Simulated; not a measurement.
# MoO5 at 6 levels of theory: results, times and hardware

MoO5 has 6 atoms, and is taken here with a charge of −1 and with spin multiplicity 2. A run at the B2PLYP/def2-TZVPPD level finished in 27 s, on 4 threads of an Intel Xeon Platinum 8259CL (Cascade Lake). Every run below took under a minute.

Neighbour distances: Mo–O 1.70 to 2.26 Å, O–O 1.19 Å. Single points, run with an electronic-structure code. Settings: def2-TZVPPD; unrestricted; core potential. Each one ran with 4 threads of an Intel Xeon Platinum 8259CL (Cascade Lake).
- PBE-D4: 6.9 s; energy −444.30753 hartree
- r²SCAN-D4: 13 s; energy −444.49139 hartree
- B3LYP-D4: 17 s; energy −444.63941 hartree
- PBE0-D4: 19 s; energy −444.19860 hartree
- ωB97M-V: 56 s; energy −444.40353 hartree
- B2PLYP (5 frozen orbitals): 27 s; energy −444.30948 hartree

No ratio to PBE-D4 is drawn for the higher levels, because of searches for a lower state.

The B2PLYP run was launched with `dft run input.yaml --threads 4 --pin off --max-ram 10240MiB --backend cpu --events-out ev --progress --plain --runs-dir out`.

Times are wall-clock times, each measured once on a shared host, where other jobs can slow it. The program was a development build of December 2026, and later builds may differ in speed. Unless noted, its times include a search for a lower state from other starts. The results hold for the settings shown, and need not be converged.
